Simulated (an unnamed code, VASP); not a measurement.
# GaC63H at 3 levels of theory: results, times and hardware

The system is a supercell of composition GaC63H with a charge of −1 per cell. A run at the HSE06 level (65 atoms, 1×1×1 k mesh) finished in 9.8 min in VASP, on one NVIDIA H100 GPU and 4 MPI ranks on an AMD EPYC 7R13 (Zen 3).

Cell: 65 atoms, edges of 7.108 Å, angles of 90°, 5.52 Å³ per atom. Single points with forces, stress and populations, run with VASP 6.6.1. Settings: plane waves to 520 eV with PAW (C, Ga_d, H); spin-polarised.

| Method | k mesh | Largest force (eV/Å) | Net moment (μB) | Wall time | Hardware | Notes |
| --- | --- | --- | --- | --- | --- | --- |
| PBEsol | 2×2×2 shifted | 0.231 | 1.00 | 13 min | 1 MPI rank, AMD EPYC (Zen 5) |  |
| HSE06 | 1×1×1 | 0.323 | 1.00 | 9.8 min | 1 × NVIDIA H100 + 4 MPI ranks, AMD EPYC 7R13 (Zen 3) | PRECFOCK = Fast; also fields on a grid |

No cost ratio is given, since the runs differ in hardware and settings. The time of HSE06 includes a first step with PBE, which took 2.8 min. A busy host probably lengthened the run of HSE06.

The cell is the same as above. Single points with forces and populations, run with the unnamed code. Settings: spin-polarised. Each run used one NVIDIA H100 GPU and 2 threads of an AMD EPYC 7R13 (Zen 3).

| Method | Basis | k mesh | Gap (eV) | Largest force (eV/Å) | Net moment (μB) | Notes |
| --- | --- | --- | --- | --- | --- | --- |
| PBEsol | PAW, 420 eV | 2×2×2 shifted | 0.73 | 0.231 | 1.00 |  |
| r²SCAN | PAW, 500 eV | 1×1×1 shifted | 1.58 | 0.323 | 1.00 | symmetry off; also analysis of states |

Each step of the HSE06 run was launched with `mpirun -np 4 vasp_gam > vasp.out`.

Each time is the wall time of a single run on a shared host, where other jobs can slow it. Other jobs may have used the GPU too. Gaps lie between the cell's highest filled and lowest empty level on the k mesh. The 1×1×1 mesh is coarse, and a denser one would cost more. Results belong to these settings; their convergence is not shown here.
